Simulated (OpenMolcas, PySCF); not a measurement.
# CBrF2 at 9 levels of theory: results, times and hardware

CBrF2 (SMILES F[C](F)Br) has 4 atoms, and is taken here as neutral and with spin multiplicity 2. A run at the HSE06/def2-TZVP level (141 basis functions) took 13 s in PySCF, on 1 thread of an Arm Neoverse V1.

Neighbour distances: C–Br 1.90 Å, C–F 1.31 Å. Single points, run with PySCF 2.14.0 (with in-house routines). Settings: unrestricted; density fitting.

| Method | Basis | Energy (hartree) | Dipole (D) | Wall time | Hardware |
| --- | --- | --- | --- | --- | --- |
| BLYP-D3(BJ) | def2-TZVP (141 functions) | −2811.99141 | 0.21 | 9.2 s | 1 thread, Arm Neoverse V1 |
| PBE-D3(BJ) | def2-TZVP (141 functions) | −2811.37025 | 0.16 | 9.2 s | 1 thread, Arm Neoverse V1 |
| M06-L | pcseg-1 (69 functions) | −2811.37146 | 0.28 | 2.5 s | 1 thread, Arm Neoverse V2 |
| BHandHLYP | def2-TZVP (141 functions) | −2811.87488 | 0.43 | 8.1 s | 1 thread, Arm Neoverse V1 |
| HSE06 | def2-TZVP (141 functions) | −2811.45564 | 0.27 | 13 s | 1 thread, Arm Neoverse V1 |
| PBE0-D3(BJ) | def2-TZVP (141 functions) | −2811.45395 | 0.26 | 8.4 s | 1 thread, Arm Neoverse V1 |

On like hardware and at like settings, PBE0-D3(BJ)/def2-TZVP took about as long as PBE-D3(BJ)/def2-TZVP. No ratio to PBE-D3(BJ)/def2-TZVP is drawn for M06-L/pcseg-1, since the runs differ in hardware and settings.

Another geometry was used too. Neighbour distances: C–Br 1.87 Å, C–F 1.32 to 1.33 Å. Single points with forces, run with OpenMolcas 26.06. Settings: unrestricted. Each one ran with 1 thread of an Arm Neoverse V1.

| Method | Basis | Energy (hartree) | Dipole (D) |
| --- | --- | --- | --- |
| SVWN5 | def2-SVPD (107 functions) | −2806.25939 | 0.61 |
| HF | def2-SVP (74 functions) | −2808.58737 | 0.89 |
| PBE0 | def2-SVP (74 functions) | −2810.84916 | 0.54 |

The PBE0/def2-SVP run was launched with `pymolcas job.inp > job.log`.

Each time is the wall time of a single run on a shared host, where other jobs can slow it. Results belong to these settings; their convergence is not shown here.
